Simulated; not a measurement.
# How long does PBE0 take for Ge19H28?

Ge19H28 has 47 atoms, and is taken here with a charge of −1 and with spin multiplicity 2. A run at the PBE0-D4/def2-TZVP level (1080 basis functions) needed 39 s, on one NVIDIA H100 GPU and 11 threads of an AMD EPYC 7R13 (Zen 3).

Neighbour distances: Ge–Ge 2.45 Å, Ge–H 1.56 Å. Single points, run with an electronic-structure code. Settings: def2-TZVP (1080 functions); unrestricted; no search from other starts; density fitting. Hardware for each run: one NVIDIA H100 GPU and 11 threads of an AMD EPYC 7R13 (Zen 3).
- LDA (started from an earlier run): 13 s; energy −39420.23963 hartree
- PBE-D4 (started from an earlier run): 11 s; energy −39474.41997 hartree
- PBE0-D4: 39 s; energy −39475.46870 hartree

No ratio to PBE-D4 is drawn for PBE0-D4, since the runs differ in settings. The highest filled level lies above zero in at least one run, where the extra charge is then held only by the finite basis.

The PBE0-D4 run was launched with `dft run in.yaml --threads 11 --pin off --events-out ev --progress --plain --max-ram 110592MiB --backend cuda --devices 0, --max-vram 75GiB`.

Each time is the wall time of a single run on a shared host, where other jobs can slow it. The program was a development build of December 2026, and later builds may differ in speed. Results belong to these settings; their convergence is not shown here.
